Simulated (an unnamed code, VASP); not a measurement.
# AuCu at 2 levels of theory: results, times and hardware

The system is a periodic cell of composition AuCu. A relaxation of cell and atoms at the r²SCAN level (20 atoms, 2×2×2 shifted k mesh) finished in 4.6 min in the unnamed code, on 4 threads of an Arm Neoverse V2.

Starting cell: 20 atoms, space group P1, edges of 7.324 Å, angles of 106.6°, 106.6° and 115.4°, 15.00 Å³ per atom. Relaxation of cell and atoms, computed with the unnamed code. Settings: plane waves to 500 eV with PAW; a 2×2×2 shifted k mesh; no spin polarisation; symmetry off. r²SCAN took 4.6 min on 4 threads of an Arm Neoverse V2. Result: relaxed volume 14.74 Å³/atom, no gap.

Another cell: 8 atoms, space group C2/m, edges of 4.881, 4.552 and 5.553 Å, angles of 90°, 106.6° and 105.4°, 14.20 Å³ per atom. Single point with forces, stress and fields on a grid, computed with VASP 6.6.1. Settings: plane waves to 600 eV with PAW (Au, Cu); an 8×8×8 k mesh; no spin polarisation; PBEsol with 1 MPI rank on an AMD EPYC (Zen 5). Result: no gap, pressure 0.1 GPa, largest force 0.013 eV/Å.

The r²SCAN run was launched with `dft run input.yaml --threads 4 --pin off --max-ram 9216MiB --backend cpu --events-out ev --progress --plain --runs-dir out`.

Each time is the wall time of a single run on a host shared with other jobs, which makes it rough. The times of the unnamed code are those of a development build of December 2026. The 2×2×2 mesh is coarse, and a denser one would cost more. Results belong to these settings; their convergence is not shown here.
